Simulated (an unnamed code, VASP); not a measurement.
# The cost of calculations on B13N12

The system is a supercell of composition B13N12. A run at the HSE06 level (25 atoms, 1×1×1 shifted k mesh) needed 5.0 s in the unnamed code, on one NVIDIA H100 GPU and 4 threads of an AMD EPYC 7R13 (Zen 3).

Cell: 25 atoms, edges of 5.099, 5.099 and 7.649 Å, angles of 60°, 5.63 Å³ per atom. Single points with forces, populations and analysis of states, computed with the unnamed code. Settings: a 1×1×1 shifted k mesh; spin-polarised; symmetry off.
- r²SCAN (plane waves to 500 eV with PAW): 9.1 s on 4 threads of an AMD EPYC 7R13 (Zen 3); gap 1.13 eV, largest force 0.479 eV/Å, net moment 1.00 μB
- HSE06 (plane waves to 420 eV with PAW): 5.0 s on one NVIDIA H100 GPU and 4 threads of an AMD EPYC 7R13 (Zen 3); gap 2.03 eV, largest force 0.496 eV/Å, net moment 1.00 μB

No cost ratio is given, since the runs differ in hardware and settings. At one k point in this cell, the results of HSE06 may be off.

The cell is the same as above. Single points with forces, stress and populations, run with VASP 6.6.1. Settings: plane waves to 520 eV with PAW (B, N); a 1×1×1 shifted k mesh; spin-polarised; symmetry off.
- PBEsol: pressure 32.0 GPa, largest force 0.042 eV/Å, net moment 1.00 μB
- HSE06 (PRECFOCK = Fast; also fields on a grid): pressure 28.7 GPa, largest force 0.593 eV/Å, net moment 1.00 μB

The HSE06 (unnamed code) run was launched with `dft run in.yaml --threads 4 --pin off --max-ram 42750MiB --runs-dir r --events-out ev --progress --plain --backend cuda --devices 0, --max-vram 37GiB`.

Each time is the wall time of a single run on a shared host, where other jobs can slow it. Other jobs may have used the GPU too. The times of the unnamed code are those of a development build of December 2026. With spin, its times can include a search for a lower state. Gaps lie between the cell's highest filled and lowest empty level on the k mesh. The 1×1×1 mesh is coarse, and a denser one would cost more. The results hold for the settings shown, and need not be converged.
